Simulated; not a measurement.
# How long does r²SCAN take for C3H9KN?

C3H9KN has 14 atoms, and is taken here with a charge of +1 and with spin multiplicity 1. A run at the r²SCAN-D4/def2-SVP level (125 basis functions) took 1.5 s, on 2 threads of an AMD EPYC 9R45 (Zen 5). Every run below took under ten seconds.

Neighbour distances include: K–N 2.72 Å, K–C 3.38 Å, C–N 1.47 Å, C–C 1.52 Å. Single points, run with an electronic-structure code. Each one ran with 2 threads of an AMD EPYC 9R45 (Zen 5).

| Method | Basis | Energy (hartree) | Wall time | Notes |
| --- | --- | --- | --- | --- |
| r²SCAN-D4 | def2-SVP (125 functions) | −773.92580 | 1.5 s | no search from other starts |
| HF | STO-3G (42 functions) | −764.26326 | 0.16 s |  |

No cost ratio is given, since the runs differ in settings.

The r²SCAN-D4/def2-SVP run was launched with `dft run input.yaml --threads 2 --pin off --max-ram 4350MiB --events-out events.jsonl --progress --plain --runs-dir runs`.

Each time is the wall time of a single run on a shared host, where other jobs can slow it. The program was a development build of December 2026, and later builds may differ in speed. Unless noted, its times include a search for a lower state from other starts. Results belong to these settings; their convergence is not shown here.
